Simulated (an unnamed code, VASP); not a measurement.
# The cost of calculations on BiP3Te

The system is a crystal of composition BiP3Te. A relaxation of cell and atoms at the r²SCAN+rVV10 level (10 atoms, 4×4×4 k mesh) finished in 2.8 min in the unnamed code, on 4 threads of an Arm Neoverse V1.

Starting cell: 10 atoms, space group R3c, edges of 8.402 Å, angles of 44°, 25.95 Å³ per atom. Relaxation of cell and atoms, run with the unnamed code. Settings: plane waves to 500 eV with PAW; a 4×4×4 k mesh; no spin polarisation. r²SCAN+rVV10 took 2.8 min on 4 threads of an Arm Neoverse V1. Result: relaxed volume 26.37 Å³/atom, no gap.

The cell is the same as at the start above. Single point with forces, stress and fields on a grid, computed with VASP 6.6.1. Settings: plane waves to 500 eV with PAW (Bi_d, P, Te); a 4×4×4 k mesh; no spin polarisation; PBEsol. Result: no gap, pressure 0.0 GPa, largest force 0.022 eV/Å.

The r²SCAN+rVV10 run was launched with `dft run input.yaml --threads 4 --pin off --max-ram 4608MiB --backend cpu --events-out ev --progress --plain --runs-dir out`.

Each time is the wall time of a single run on a host shared with other jobs, which makes it rough. The times of the unnamed code are those of a development build of December 2026. The results hold for the settings shown, and need not be converged.
